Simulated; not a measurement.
# CH7InN2O at 2 levels of theory: results, times and hardware

CH7InN2O (SMILES NC[NH][InH][OH]) has 12 atoms, and is taken here as neutral and with spin multiplicity 1. A run at the r²SCAN-D4/def2-SVP level (117 basis functions) needed 3.3 s, on 2 threads of an AMD EPYC 7R43 (Zen 3).

Neighbour distances include: In–O 1.95 Å, In–N 2.07 Å, C–N 1.45 Å, In–H 1.72 Å. Single points, computed with an electronic-structure code. Each one ran with 2 threads of an AMD EPYC 7R43 (Zen 3).
- r²SCAN-D4 (def2-SVP, 117 functions; no search from other starts; core potential): 3.3 s; energy −416.93596 hartree, HOMO–LUMO gap 3.63 eV
- HF (STO-3G, 54 functions): 0.85 s; energy −5905.67073 hartree

No cost ratio is given, since the runs differ in settings.

The r²SCAN-D4/def2-SVP run was launched with `dft run input.yaml --threads 2 --pin off --max-ram 5220MiB --events-out events.jsonl --progress --plain --runs-dir runs`.

Times are wall-clock times, each measured once on a shared host, where other jobs can slow it. The times of the program are those of a development build of December 2026. Unless noted, its times include a search for a lower state from other starts. The results hold for the settings shown, and need not be converged.
